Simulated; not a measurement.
# How long does PBE0 take for MoO2F2?

MoO2F2 has 5 atoms, and is taken here with a charge of −1 and with spin multiplicity 2. A run at the PBE0-D4/def2-TZVPD level (200 basis functions) finished in 6.0 s, on 4 threads of an Arm Neoverse V1, building on an earlier run. Every run below took under ten seconds.

Neighbour distances: Mo–F 1.85 Å, Mo–O 1.69 Å. Single points, computed with an electronic-structure code. Settings: def2-TZVPD (200 functions); unrestricted; no search from other starts; core potential; started from an earlier run. Each one ran with 4 threads of an Arm Neoverse V1.

| Method | Energy (hartree) | Wall time |
| --- | --- | --- |
| PBE-D4 | −418.46008 | 3.6 s |
| r²SCAN-D4 | −418.64326 | 6.5 s |
| PBE0-D4 | −418.38172 | 6.0 s |

No ratio to PBE-D4 is drawn for r²SCAN-D4 or PBE0-D4, because of a start from an earlier run. The highest filled level lies above zero in at least one run, where the extra charge is then held only by the finite basis.

The PBE0-D4 run was launched with `dft run in.yaml --threads 4 --pin off --events-out ev --progress --plain --max-ram 3916MiB`.

Each time is the wall time of a single run on a host shared with other jobs, which makes it rough. The program was a development build of December 2026, and later builds may differ in speed. Results belong to these settings; their convergence is not shown here.
